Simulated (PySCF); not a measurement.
# C5H7Cl at 3 levels of theory: results, times and hardware

C5H7Cl (SMILES ClC1C2CCC12) has 13 atoms, and is taken here as neutral and with spin multiplicity 1. An NMR calculation at the PBE0/pcSseg-1 level (144 basis functions) took 12 s in PySCF, on 1 thread of an AMD EPYC 7B13 (Zen 3). Every run below took under a minute.

Neighbour distances: C–Cl 1.76 Å, C–C 1.49 to 1.54 Å, C–H 1.08 to 1.09 Å. NMR calculations with field gradients, run with PySCF 2.14.0 (with in-house routines). Settings: density fitting. Each run used 1 thread of an AMD EPYC 7B13 (Zen 3).

| Method | Basis | Mean C shielding (ppm) | Mean H shielding (ppm) | HOMO–LUMO gap (eV) | Wall time |
| --- | --- | --- | --- | --- | --- |
| BLYP | 6-31++G** (154 functions) | 162.6 | 29.69 | 5.63 | 24 s |
| revPBE | pcSseg-1 (144 functions) | 154.3 | 29.66 | 6.50 | 21 s |
| PBE0 | pcSseg-1 (144 functions) | 160.1 | 29.64 | 8.88 | 12 s |

No ratio to BLYP/6-31++G** is drawn for PBE0/pcSseg-1, since the runs differ in settings.

Times are wall-clock times, each measured once on a host shared with other jobs, which makes it rough. The results hold for the settings shown, and need not be converged.
